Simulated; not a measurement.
# The cost of calculations on C6H5FS2

C6H5FS2 (SMILES Cc1cc(=S)cc(F)s1) has 14 atoms, and is taken here as neutral and with spin multiplicity 1. A run at the r²SCAN-D4/def2-SVP level (159 basis functions) finished in 2.5 s, on 4 threads of an Arm Neoverse V1.

Neighbour distances: C–S 1.66 to 1.75 Å, C–F 1.34 Å, C–C 1.34 to 1.49 Å, C–H 1.08 to 1.09 Å. Single points, run with an electronic-structure code. Each one ran with 4 threads of an Arm Neoverse V1.

| Method | Basis | Energy (hartree) | Wall time | Notes |
| --- | --- | --- | --- | --- |
| r²SCAN-D4 | def2-SVP (159 functions) | −1127.12507 | 2.5 s | no search from other starts |
| HF | STO-3G (58 functions) | −1111.66849 | 0.36 s |  |

No cost ratio is given, since the runs differ in settings.

The r²SCAN-D4/def2-SVP run was launched with `dft run input.yaml --threads 4 --pin off --max-ram 7830MiB --events-out events.jsonl --progress --plain --runs-dir runs`.

Times are wall-clock times, each measured once on a shared host, where other jobs can slow it. The times of the program are those of a development build of December 2026. Unless noted, its times include a search for a lower state from other starts. Results belong to these settings; their convergence is not shown here.
